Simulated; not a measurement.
Timings for CH3BeBr: PBE, CCSD(T) and more

CH3BeBr has 6 atoms, and is taken here with a charge of −1 and with spin multiplicity 2. A run at the CCSD(T)/def2-TZVPD level (143 basis functions) finished in 57 s, on 4 threads of an Arm Neoverse V1, building on an earlier run. Every run below took under a minute.

Neighbour distances: Be–Br 1.97 Å, Be–C 1.67 Å, C–H 1.09 to 1.10 Å. Single points, computed with an electronic-structure code. Settings: unrestricted. Each run used 4 threads of an Arm Neoverse V1.

Method      Basis                       Energy (hartree)  Correlation energy (hartree)  Wall time  Notes
PBE-D4      def2-TZVPD (143 functions)  −2628.40557       –                             2.4 s      no search from other starts; started from an earlier run
r²SCAN-D4   def2-TZVPD (143 functions)  −2628.82798       –                             7.5 s      no search from other starts; started from an earlier run
PBE0-D4     def2-TZVPD (143 functions)  −2628.50711       –                             6.0 s
RPA@r²SCAN  def2-mTZVPP (81 functions)  −2627.34417       −0.65672                      2.8 s      10 frozen orbitals; no search from other starts
CCSD(T)     def2-TZVPD (143 functions)  −2627.30201       −0.57694                      57 s       10 frozen orbitals; no search from other starts; started from an earlier run

No ratio to PBE-D4/def2-TZVPD is drawn for the higher levels, because of different settings or a start from an earlier run. The highest filled level lies above zero in at least one run, where the extra charge is then held only by the finite basis.

The CCSD(T)/def2-TZVPD run was launched with:
    dft run in.yaml --threads 4 --pin off --events-out ev --progress --plain --max-ram 3916MiB

Each time is the wall time of a single run on a host shared with other jobs, which makes it rough. The times of the program are those of a development build of December 2026. Unless noted, its times include a search for a lower state from other starts. Results belong to these settings; their convergence is not shown here.
